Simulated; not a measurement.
# CH4AlMg at 2 levels of theory: results, times and hardware

CH4AlMg (SMILES [CH3][Mg][AlH]) has 7 atoms, and is taken here as neutral and with spin multiplicity 2. A run at the r²SCAN-D4/def2-SVP level (70 basis functions) needed 4.8 s, on 1 thread of an Arm Neoverse V1.

Neighbour distances: Mg–Al 2.70 Å, Mg–C 2.16 Å, Al–H 1.64 Å, C–H 1.09 to 1.10 Å. Single points, run with an electronic-structure code. Settings: unrestricted. Each run used 1 thread of an Arm Neoverse V1.

| Method | Basis | Energy (hartree) | Wall time | Notes |
| --- | --- | --- | --- | --- |
| r²SCAN-D4 | def2-SVP (70 functions) | −482.68697 | 4.8 s | no search from other starts |
| HF | STO-3G (27 functions) | −475.72496 | 0.20 s |  |

No cost ratio is given, since the runs differ in settings.

The r²SCAN-D4/def2-SVP run was launched with `dft run input.yaml --threads 1 --pin off --max-ram 2610MiB --events-out events.jsonl --progress --plain --runs-dir runs`.

Each time is the wall time of a single run on a shared host, where other jobs can slow it. The times of the program are those of a development build of December 2026. Unless noted, its times include a search for a lower state from other starts. The results hold for the settings shown, and need not be converged.
